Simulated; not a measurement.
# C10H23AlO at 2 levels of theory: results, times and hardware

C10H23AlO has 35 atoms, and is taken here with a charge of −1 and with spin multiplicity 2. A run at the PBE0-D4/def2-SVP level (287 basis functions) took 70 s, on 4 threads of an Arm Neoverse V1.

Neighbour distances include: Al–O 2.01 Å, Al–C 1.99 to 2.00 Å, C–O 1.44 to 1.45 Å, C–C 1.53 to 1.55 Å. Single points, run with an electronic-structure code. Settings: def2-SVP (287 functions); unrestricted; no search from other starts. Hardware for each run: 4 threads of an Arm Neoverse V1.
- PBE-D4 (started from an earlier run): 20 s; energy −711.33718 hartree
- PBE0-D4: 70 s; energy −711.43630 hartree

No cost ratio is given, since the runs differ in settings. The highest filled level lies above zero in at least one run, where the extra charge is then held only by the finite basis.

The PBE0-D4 run was launched with `dft run in.yaml --threads 4 --pin off --events-out ev --progress --plain --max-ram 6963MiB`.

Each time is the wall time of a single run on a host shared with other jobs, which makes it rough. The times of the program are those of a development build of December 2026. Results belong to these settings; their convergence is not shown here.
